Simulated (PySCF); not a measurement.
# How long does PBE0 take for C8H12?

C8H12 (SMILES C=C(C)C1CC=CC1) has 20 atoms, and is taken here as neutral and with spin multiplicity 1. A TDDFT calculation at the PBE0/def2-SVPD level (256 basis functions) finished in 51 s in PySCF, on 1 thread of an Arm Neoverse V2. Every run below took under a minute.

Neighbour distances: C–C 1.32 to 1.55 Å, C–H 1.08 to 1.09 Å. TDDFT calculations with polarisability, run with PySCF 2.14.0 (with in-house routines). Settings: density fitting. Each one ran with 1 thread of an Arm Neoverse V2.
- BP86 (cc-pVDZ, 172 functions; 6 singlets): 49 s; lowest singlet excitation 5.48 eV, HOMO–LUMO gap 5.18 eV
- PBE0 (def2-SVPD, 256 functions; 6 singlets and 2 triplets): 51 s; lowest singlet excitation 6.31 eV, HOMO–LUMO gap 7.20 eV

No ratio is drawn from the two times, since the runs differ in settings.

Times are wall-clock times, each measured once on a host shared with other jobs, which makes it rough. Results belong to these settings; their convergence is not shown here.
